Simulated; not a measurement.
# The cost of calculations on AlBH4O2

AlBH4O2 has 8 atoms, and is taken here as neutral and with spin multiplicity 1. A run at the CCSD(T)/def2-TZVPP level (191 basis functions) took 55 s, on 2 threads of an Arm Neoverse V1.

Neighbour distances include: Al–O 2.23 Å, B–O 1.35 to 1.37 Å, Al–H 1.69 Å, O–H 0.96 to 0.97 Å. Single points, run with an electronic-structure code. Settings: def2-TZVPP (191 functions). Each one ran with 2 threads of an Arm Neoverse V1.
- PBE-D4: 2.1 s; energy −419.93603 hartree
- r²SCAN-D4: 4.4 s; energy −420.15114 hartree
- B3LYP-D4: 3.1 s; energy −420.31863 hartree
- PBE0-D4: 2.9 s; energy −419.96438 hartree, HOMO–LUMO gap 3.90 eV
- ωB97M-V: 10 s; energy −420.20173 hartree
- CCSD(T) (8 frozen orbitals): 55 s; energy −419.51692 hartree, correlation energy −0.70575 hartree

With matching settings and hardware, r²SCAN-D4 took about 2.1 times as long as PBE-D4, ωB97M-V about 4.7 times and CCSD(T) about 26 times.

The CCSD(T) run was launched with `dft run in.yaml --threads 2 --pin off --events-out ev --progress --plain --max-ram 4352MiB`.

Each time is the wall time of a single run on a host shared with other jobs, which makes it rough. The program was a development build of December 2026, and later builds may differ in speed. Unless noted, its times include a search for a lower state from other starts. The results hold for the settings shown, and need not be converged.
